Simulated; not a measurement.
# Timings for NH2Te: PBE, CCSD(T) and more

NH2Te has 4 atoms, and is taken here with a charge of −1 and with spin multiplicity 1. A run at the CCSD(T)/def2-TZVPPD level (130 basis functions) took 20 s, on 2 threads of an Arm Neoverse V1. Every run below took under a minute.

Neighbour distances: N–Te 1.99 Å, Te–H 1.72 Å, N–H 1.02 Å. Single points, computed with an electronic-structure code. Settings: def2-TZVPPD (130 functions); core potential. Each run used 2 threads of an Arm Neoverse V1.

| Method | Energy (hartree) | Correlation energy (hartree) | HOMO–LUMO gap (eV) | Wall time | Notes |
| --- | --- | --- | --- | --- | --- |
| PBE-D4 | −323.91450 | – | – | 1.2 s |  |
| r²SCAN-D4 | −324.05318 | – | – | 2.6 s |  |
| B3LYP-D4 | −324.07848 | – | – | 1.6 s |  |
| PBE0-D4 | −323.92500 | – | 3.61 | 1.4 s |  |
| ωB97M-V | −323.92334 | – | – | 6.0 s |  |
| CCSD(T) | −323.29523 | −0.71663 | – | 20 s | 5 frozen orbitals |

With matching settings and hardware, r²SCAN-D4 took about 2.2 times as long as PBE-D4, ωB97M-V about 5.0 times and CCSD(T) about 16 times.

The CCSD(T) run was launched with `dft run in.yaml --threads 2 --pin off --events-out ev --progress --plain --max-ram 4352MiB`.

Times are wall-clock times, each measured once on a shared host, where other jobs can slow it. The times of the program are those of a development build of December 2026. Unless noted, its times include a search for a lower state from other starts. The results hold for the settings shown, and need not be converged.
